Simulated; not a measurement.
# How long does RPA@PBE take for Hg2Br4?

Hg2Br4 has 6 atoms, and is taken here with a charge of −1 and with spin multiplicity 2. A run at the RPA@PBE/def2-SVPD level (234 basis functions) took 29 s, on 4 threads of an Arm Neoverse V2, building on an earlier run. Every run below took under a minute.

Neighbour distances: Hg–Br 2.53 to 2.99 Å. Single points, run with an electronic-structure code. Settings: unrestricted; core potential; started from an earlier run. Each run used 4 threads of an Arm Neoverse V2.

| Method | Basis | Energy (hartree) | Correlation energy (hartree) | Wall time | Notes |
| --- | --- | --- | --- | --- | --- |
| PBE-D4 | def2-SVP (192 functions) | −10601.12761 | – | 16 s |  |
| r²SCAN-D4 | def2-SVP (192 functions) | −10602.71101 | – | 18 s | no search from other starts |
| PBE0-D4 | def2-SVP (192 functions) | −10601.40791 | – | 15 s | no search from other starts |
| MP2 | def2-SVPD (234 functions) | −10595.41928 | −1.70260 | 26 s | 36 frozen orbitals; no search from other starts |
| RPA@PBE | def2-SVPD (234 functions) | −10595.93846 | −2.33447 | 29 s | 36 frozen orbitals; no search from other starts |

No ratio to PBE-D4/def2-SVP is drawn for the higher levels, since the runs differ in settings.

The RPA@PBE/def2-SVPD run was launched with `dft run in.yaml --threads 4 --pin off --events-out ev --progress --plain --max-ram 4787MiB`.

Times are wall-clock times, each measured once on a shared host, where other jobs can slow it. The program was a development build of December 2026, and later builds may differ in speed. Unless noted, its times include a search for a lower state from other starts. The results hold for the settings shown, and need not be converged.
